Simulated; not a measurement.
# The cost of calculations on GeSiH4O

GeSiH4O has 7 atoms, and is taken here as neutral and with spin multiplicity 1. A run at the CCSD(T)/def2-TZVPP level (177 basis functions) needed 66 s, on 2 threads of an Arm Neoverse V1. Every run below took under five minutes.

Neighbour distances: Ge–Si 2.48 Å, Si–O 1.65 Å, Ge–H 1.54 to 1.55 Å, O–H 0.96 Å. Single points, computed with an electronic-structure code. Settings: def2-TZVPP (177 functions). Each run used 2 threads of an Arm Neoverse V1.
- PBE-D4: 2.2 s; energy −2443.61782 hartree
- r²SCAN-D4: 5.0 s; energy −2444.08405 hartree
- B3LYP-D4: 3.5 s; energy −2444.24113 hartree
- PBE0-D4: 3.3 s; energy −2443.69610 hartree, HOMO–LUMO gap 3.83 eV
- ωB97M-V: 12 s; energy −2443.99476 hartree
- CCSD(T) (15 frozen orbitals): 66 s; energy −2442.18583 hartree, correlation energy −0.66007 hartree

At the same numerical settings on the same kind of machine, r²SCAN-D4 took about 2.3 times as long as PBE-D4, ωB97M-V about 5.2 times and CCSD(T) about 30 times.

The CCSD(T) run was launched with `dft run in.yaml --threads 2 --pin off --events-out ev --progress --plain --max-ram 4352MiB`.

Times are wall-clock times, each measured once on a shared host, where other jobs can slow it. The program was a development build of December 2026, and later builds may differ in speed. Unless noted, its times include a search for a lower state from other starts. Results belong to these settings; their convergence is not shown here.
